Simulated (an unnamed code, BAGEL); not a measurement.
# How long does r²SCAN take for C3H3ClO?

C3H3ClO (SMILES O=C=CCCl) has 8 atoms, and is taken here as neutral and with spin multiplicity 3, which need not be its ground state. A run at the r²SCAN-D4/def2-SVP level (89 basis functions) needed 1.9 s in the unnamed code, on 2 threads of an Intel Xeon 6975P-C (Granite Rapids). Every run below took under ten seconds.

Neighbour distances: C–Cl 1.81 Å, C–O 1.16 Å, C–C 1.30 to 1.49 Å, C–H 1.08 to 1.09 Å. Single point, computed with the unnamed code. Settings: def2-SVP (89 functions); unrestricted; no search from other starts. r²SCAN-D4 took 1.9 s on 2 threads of an Intel Xeon 6975P-C (Granite Rapids). Result: energy −650.96633 hartree.

Neighbour distances: C–Cl 1.81 Å, C–O 1.16 Å, C–C 1.30 to 1.49 Å, C–H 1.08 to 1.09 Å. Single point, computed with BAGEL 1.2.2. Settings: cc-pVDZ (89 functions); restricted open-shell; density fitting with qzvpp-jkfit. HF took 9.3 s on 1 thread of an Intel Xeon at 2.5 GHz (Skylake/Cascade Lake). Result: energy −649.58055 hartree, dipole 2.99 D.

The r²SCAN-D4/def2-SVP run was launched with `dft run input.yaml --threads 2 --pin off --max-ram 4350MiB --events-out events.jsonl --progress --plain --runs-dir runs`.

Each time is the wall time of a single run on a host shared with other jobs, which makes it rough. The times of the unnamed code are those of a development build of December 2026. Results belong to these settings; their convergence is not shown here.
